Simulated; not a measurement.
# Timings for CH7GaMgSi: HF and r²SCAN

CH7GaMgSi has 11 atoms, and is taken here as neutral and with spin multiplicity 1. A run at the r²SCAN-D4/def2-SVP level (117 basis functions) took 3.3 s, on 2 threads of an Arm Neoverse V1.

Neighbour distances include: Ga–Si 2.80 Å, Mg–Ga 3.19 Å, Mg–Si 3.12 Å, Si–C 1.94 Å. No bond of normal length joins CH6GaMgSi and H, which come within 2.24 Å. Single points, computed with an electronic-structure code. Hardware for each run: 2 threads of an Arm Neoverse V1.
- r²SCAN-D4 (def2-SVP, 117 functions; no search from other starts): 3.3 s; energy −2456.10603 hartree
- HF (STO-3G, 48 functions): 0.95 s; energy −2424.81113 hartree

No ratio is drawn from the two times, since the runs differ in settings.

The r²SCAN-D4/def2-SVP run was launched with `dft run input.yaml --threads 2 --pin off --max-ram 4350MiB --events-out events.jsonl --progress --plain --runs-dir runs`.

Times are wall-clock times, each measured once on a shared host, where other jobs can slow it. The program was a development build of December 2026, and later builds may differ in speed. Unless noted, its times include a search for a lower state from other starts. Results belong to these settings; their convergence is not shown here.
